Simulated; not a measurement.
# Timings for In2As3: PBE, MP2 and more

In2As3 has 5 atoms, and is taken here as neutral and with spin multiplicity 2. A run at the MP2/def2-TZVP level (244 basis functions) needed 24 s, on 4 threads of an Arm Neoverse V2, building on an earlier run. Every run below took under a minute.

Neighbour distances: In–In 2.91 Å, In–As 2.72 to 3.25 Å, As–As 2.39 to 2.54 Å. Single points, computed with an electronic-structure code. Settings: def2-TZVP (244 functions); unrestricted; no search from other starts; core potential; started from an earlier run. Hardware for each run: 4 threads of an Arm Neoverse V2.
- PBE-D4 (also forces): 8.5 s; energy −7087.07819 hartree, dipole 1.92 D
- r²SCAN-D4: 18 s; energy −7088.16947 hartree
- HF: 20 s; energy −7081.12743 hartree
- PBE0-D4: 23 s; energy −7087.24759 hartree
- r²SCAN0-D4: 27 s; energy −7088.05372 hartree
- MP2 (35 frozen orbitals): 24 s; energy −7082.48681 hartree, correlation energy −1.35937 hartree

No ratio to PBE-D4 is drawn for the higher levels, since the runs differ in settings.

The MP2 run was launched with `dft run in.yaml --threads 4 --pin off --events-out ev --progress --plain --max-ram 8704MiB`.

Times are wall-clock times, each measured once on a host shared with other jobs, which makes it rough. The times of the program are those of a development build of December 2026. Results belong to these settings; their convergence is not shown here.
